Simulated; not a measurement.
# SiH4Se3: results and run times by method

SiH4Se3 (SMILES [SeH][SiH2][Se][SeH]) has 8 atoms, and is taken here as neutral and with spin multiplicity 1. A run at the CCSD(T)/def2-SVP level (134 basis functions) took 41 s, on 2 threads of an Arm Neoverse V2. Every run below took under a minute.

Neighbour distances: Se–Se 2.35 Å, Si–Se 2.27 to 2.30 Å, Se–H 1.47 to 1.48 Å, Si–H 1.49 Å. Single points, run with an electronic-structure code. Each run used 2 threads of an Arm Neoverse V2.

| Method | Basis | Energy (hartree) | Correlation energy (hartree) | Wall time | Notes |
| --- | --- | --- | --- | --- | --- |
| MP2 | def2-TZVPP (242 functions) | −7491.81362 | −0.94306 | 13 s | 32 frozen orbitals |
| CCSD(T) | def2-SVP (134 functions) | −7490.72776 | −0.85791 | 41 s | 32 frozen orbitals |

No cost ratio is given, since the runs differ in settings.

Another geometry was used too. Neighbour distances: Se–Se 2.30 Å, Si–Se 2.27 to 2.33 Å, Se–H 1.44 to 1.46 Å, Si–H 1.45 to 1.46 Å. Single point, run with an electronic-structure code. Settings: def2-SVP (134 functions); no search from other starts. r²SCAN-D4 took 3.9 s on 2 threads of an Arm Neoverse V2. Result: energy −7495.60454 hartree, HOMO–LUMO gap 3.57 eV.

The CCSD(T)/def2-SVP run was launched with `dft run input.yaml --threads 2 --pin off --max-ram 6090MiB --events-out events.jsonl --progress --plain --runs-dir runs`.

Times are wall-clock times, each measured once on a host shared with other jobs, which makes it rough. The times of the program are those of a development build of December 2026. Unless noted, its times include a search for a lower state from other starts. The results hold for the settings shown, and need not be converged.
